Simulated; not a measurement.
# C2H6BClO: results and run times by method

C2H6BClO has 11 atoms, and is taken here as neutral and with spin multiplicity 1. A run at the CCSD(T)/def2-TZVPP level (250 basis functions) took 71 s, on 4 threads of an Intel Xeon Platinum 8581C (Emerald Rapids).

Neighbour distances include: C–Cl 2.17 Å, B–Cl 1.99 Å, C–O 1.30 to 1.43 Å, B–C 1.56 Å. Single points, computed with an electronic-structure code. Each one ran with 4 threads of an Intel Xeon Platinum 8581C (Emerald Rapids).

| Method | Basis | Energy (hartree) | Correlation energy (hartree) | HOMO–LUMO gap (eV) | Dipole (D) | Wall time | Notes |
| --- | --- | --- | --- | --- | --- | --- | --- |
| LDA | def2-TZVPP (250 functions) | −637.09244 | – | 4.06 | – | 0.90 s |  |
| BLYP-D4 | def2-TZVPP (250 functions) | −640.09837 | – | 4.23 | – | 1.2 s |  |
| B97M-V | def2-TZVPP (250 functions) | −640.02059 | – | 4.87 | – | 4.2 s |  |
| r²SCAN-D4 | def2-TZVPP (250 functions) | −640.02050 | – | 4.77 | 4.66 | 2.4 s | also forces |
| HSE06-D4 | def2-TZVPP (250 functions) | −639.77376 | – | 5.83 | – | 2.0 s |  |
| PBE0-D4 | def2-TZVPP (250 functions) | −639.79190 | – | 6.62 | – | 1.6 s |  |
| ωB97X-V | def2-TZVPP (250 functions) | −640.02819 | – | 11.29 | – | 3.7 s |  |
| PBE-QIDH | def2-TZVPP (250 functions) | −639.67327 | – | – | – | 3.4 s | 9 frozen orbitals |
| MP2 | def2-QZVPP (478 functions) | −639.28790 | −0.94388 | – | – | 15 s | 9 frozen orbitals |
| RPA@PBE | def2-TZVPP (250 functions) | −639.72003 | −1.45966 | – | – | 3.2 s | 9 frozen orbitals |
| CCSD(T) | def2-TZVPP (250 functions) | −639.28776 | −0.96491 | – | – | 71 s | 9 frozen orbitals |

At the same numerical settings on the same kind of machine, PBE-QIDH/def2-TZVPP took about 2.8 times as long as BLYP-D4/def2-TZVPP, RPA@PBE/def2-TZVPP about 2.6 times and CCSD(T)/def2-TZVPP about 59 times. No ratio to BLYP-D4/def2-TZVPP is drawn for r²SCAN-D4/def2-TZVPP or MP2/def2-QZVPP, since the runs differ in settings.

The CCSD(T)/def2-TZVPP run was launched with `dft run in.yaml --threads 4 --pin off --events-out ev --progress --plain --max-ram 10444MiB`.

Times are wall-clock times, each measured once on a shared host, where other jobs can slow it. The program was a development build of December 2026, and later builds may differ in speed. Unless noted, its times include a search for a lower state from other starts. Results belong to these settings; their convergence is not shown here.
